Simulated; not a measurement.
# What r²SCAN and CCSD(T) cost for C4H2FN

C4H2FN (SMILES N#CC#CCF) has 8 atoms, and is taken here as neutral and with spin multiplicity 1. A run at the CCSD(T)/def2-SVP level (94 basis functions) needed 7.5 s, on 2 threads of an Intel Xeon at 2.7 GHz. Every run below took under ten seconds.

Neighbour distances: C–F 1.37 Å, C–N 1.16 Å, C–C 1.22 to 1.46 Å, C–H 1.11 Å. Single points, run with an electronic-structure code. Hardware for each run: 2 threads of an Intel Xeon at 2.7 GHz.

| Method | Basis | Energy (hartree) | Correlation energy (hartree) | Wall time | Notes |
| --- | --- | --- | --- | --- | --- |
| MP2 | def2-TZVPP (214 functions) | −307.59867 | −1.04529 | 5.1 s | 6 frozen orbitals |
| CCSD(T) | def2-SVP (94 functions) | −307.08898 | −0.89776 | 7.5 s | 6 frozen orbitals |

No ratio is drawn from the two times, since the runs differ in settings.

Another geometry was used too. Neighbour distances: C–F 1.37 Å, C–N 1.15 Å, C–C 1.21 to 1.44 Å, C–H 1.10 Å. Single point, run with an electronic-structure code. Settings: def2-SVP (94 functions); no search from other starts. r²SCAN-D4 took 6.3 s on 2 threads of an AMD EPYC (Zen 3). Result: energy −307.71926 hartree, HOMO–LUMO gap 5.10 eV.

The CCSD(T)/def2-SVP run was launched with `dft run input.yaml --threads 2 --pin off --max-ram 4350MiB --events-out events.jsonl --progress --plain --runs-dir runs`.

Each time is the wall time of a single run on a shared host, where other jobs can slow it. The program was a development build of December 2026, and later builds may differ in speed. Unless noted, its times include a search for a lower state from other starts. The results hold for the settings shown, and need not be converged.
